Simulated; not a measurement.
MgH2S at 15 levels of theory: results, times and hardware

MgH2S has 4 atoms, and is taken here with a charge of +1 and with spin multiplicity 2. A run at the full CI/STO-3G level (20 basis functions) finished in 35 s, on 1 thread of an AMD EPYC 7R43 (Zen 3). Every run below took under five minutes.

Neighbour distances: Mg–S 2.30 Å, S–H 1.35 Å, Mg–H 1.69 Å. Single points, run with an electronic-structure code. Settings: STO-3G (20 functions); unrestricted. Each run used 1 thread of an AMD EPYC 7R43 (Zen 3).

Method    Energy (hartree)  Correlation energy (hartree)  Wall time  Notes
PBE       −592.01013        –                             3.3 s
SVWN5     −589.93320        –                             1.5 s
r²SCAN    −592.28556        –                             9.0 s
HF        −591.29473        –                             0.24 s
B3LYP     −592.34135        –                             4.8 s
HSE06     −592.08456        –                             6.6 s
ωB97M-V   −592.38550        –                             20 s
B2PLYP    −592.06442        –                             3.6 s      6 frozen orbitals
MP2       −591.34810        −0.05337                      0.34 s     6 frozen orbitals
RPA@PBE   −591.42688        −0.17876                      4.2 s      6 frozen orbitals
CCSD(T)   −591.36708        −0.07235                      0.50 s     6 frozen orbitals
CCSDT     −591.36711        −0.07238                      1.6 s      6 frozen orbitals
CCSDT(Q)  −591.36711        −0.07239                      1.9 s      6 frozen orbitals
CCSDTQ    −591.36712        −0.07239                      96 s       6 frozen orbitals
full CI   −591.36711        –                             35 s       6 frozen orbitals

No ratio to PBE is drawn for the higher levels, because of different settings or searches for a lower state.

The full CI run was launched with:
    dft run in.yaml --threads 1 --pin off --max-ram 2610MiB --events-out events.jsonl --progress --plain --runs-dir runs

Times are wall-clock times, each measured once on a shared host, where other jobs can slow it. The times of the program are those of a development build of December 2026. Unless noted, its times include a search for a lower state from other starts. Results belong to these settings; their convergence is not shown here.
